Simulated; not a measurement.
# Timings for Ga3Al4: PBE, CCSD(T) and more

Ga3Al4 has 7 atoms, and is taken here with a charge of +1 and with spin multiplicity 1. A run at the CCSD(T)/def2-SVP level (168 basis functions) needed 47 s, on 4 threads of an Arm Neoverse V1, building on an earlier run. Every run below took under a minute.

Neighbour distances: Ga–Ga 2.56 Å, Ga–Al 2.58 to 2.73 Å, Al–Al 2.61 to 2.75 Å. Single points, computed with an electronic-structure code. Settings: no search from other starts. Each one ran with 4 threads of an Arm Neoverse V1.

| Method | Basis | Energy (hartree) | Correlation energy (hartree) | HOMO–LUMO gap (eV) | Wall time | Notes |
| --- | --- | --- | --- | --- | --- | --- |
| PBE-D4 | def2-TZVP (292 functions) | −6742.81696 | – | 1.82 | 9.0 s | started from an earlier run; also forces |
| B97M-V | def2-TZVP (292 functions) | −6742.82952 | – | 2.00 | 27 s | started from an earlier run |
| r²SCAN-D4 | def2-TZVP (292 functions) | −6744.04376 | – | 2.04 | 17 s | started from an earlier run |
| HF | STO-3G (90 functions) | −6658.43629 | – | 5.67 | 10 s |  |
| CAM-B3LYP-D4 | def2-TZVP (292 functions) | −6744.48350 | – | 4.54 | 21 s | started from an earlier run |
| PBE0-D4 | def2-TZVP (292 functions) | −6742.98535 | – | 2.95 | 22 s | started from an earlier run |
| PBE-QIDH | def2-TZVP (292 functions) | −6741.59288 | – | – | 25 s | 47 frozen orbitals; started from an earlier run |
| MP2 | def2-TZVP (292 functions) | −6738.24356 | −1.03957 | – | 20 s | 47 frozen orbitals; started from an earlier run |
| CCSD(T) | def2-SVP (168 functions) | −6737.06953 | −0.95829 | – | 47 s | 47 frozen orbitals; started from an earlier run |

No ratio to PBE-D4/def2-TZVP is drawn for the higher levels, since the runs differ in settings.

The CCSD(T)/def2-SVP run was launched with `dft run in.yaml --threads 4 --pin off --events-out ev --progress --plain --max-ram 4787MiB`.

Times are wall-clock times, each measured once on a host shared with other jobs, which makes it rough. The program was a development build of December 2026, and later builds may differ in speed. The results hold for the settings shown, and need not be converged.
